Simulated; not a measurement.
# The cost of calculations on CuAlSnSe4

The system is a crystal of composition CuAlSnSe4. A run at the HSE06 level (7 atoms, 4×4×4 k mesh) needed 4.9 min, on 4 threads of an Arm Neoverse V1. Every run below took under ten minutes.

Cell: 7 atoms, space group I-4, edges of 6.857 Å, angles of 131.7°, 131.7° and 70.7°, 25.14 Å³ per atom. Single points with forces, stress and bands on a path, computed with an electronic-structure code. Settings: no spin polarisation. Each run used 4 threads of an Arm Neoverse V1.

| Method | Basis | k mesh | Gap (eV) | Pressure (GPa) | Largest force (eV/Å) | Wall time | Notes |
| --- | --- | --- | --- | --- | --- | --- | --- |
| PBE | PAW, 420 eV | 6×6×6 | 0.66 | 1.9 | 0.240 | 26 s | also fields on a grid |
| r²SCAN | PAW, 500 eV | 6×6×6 | 0.95 | 0.0 | 0.003 | 31 s |  |
| HSE06 | PAW, 420 eV | 4×4×4 | 1.63 | 0.1 | 0.236 | 4.9 min |  |
| PBE0 | PAW, 420 eV | 4×4×4 | 2.27 | 0.0 | 0.255 | 4.8 min |  |

No ratio to PBE is drawn for r²SCAN, HSE06 or PBE0, since the runs differ in settings.

Starting cell: 7 atoms, space group I-4, edges of 6.937 Å, angles of 131.9°, 131.9° and 70.4°, 25.89 Å³ per atom. Relaxation of cell and atoms, computed with an electronic-structure code. Further output: fields on a grid. Settings: plane waves to 500 eV with PAW; a 6×6×6 k mesh; no spin polarisation. r²SCAN took 2.1 min on 4 threads of an Arm Neoverse V1. Result: relaxed volume 25.14 Å³/atom, gap 0.95 eV.

The HSE06 run was launched with `dft run input.yaml --threads 4 --pin off --max-ram 5529MiB --backend cpu --events-out ev --progress --plain --runs-dir out`.

Each time is the wall time of a single run on a shared host, where other jobs can slow it. The times of the program are those of a development build of December 2026. Gaps are read on the k mesh, which can miss the band edges. The results hold for the settings shown, and need not be converged.
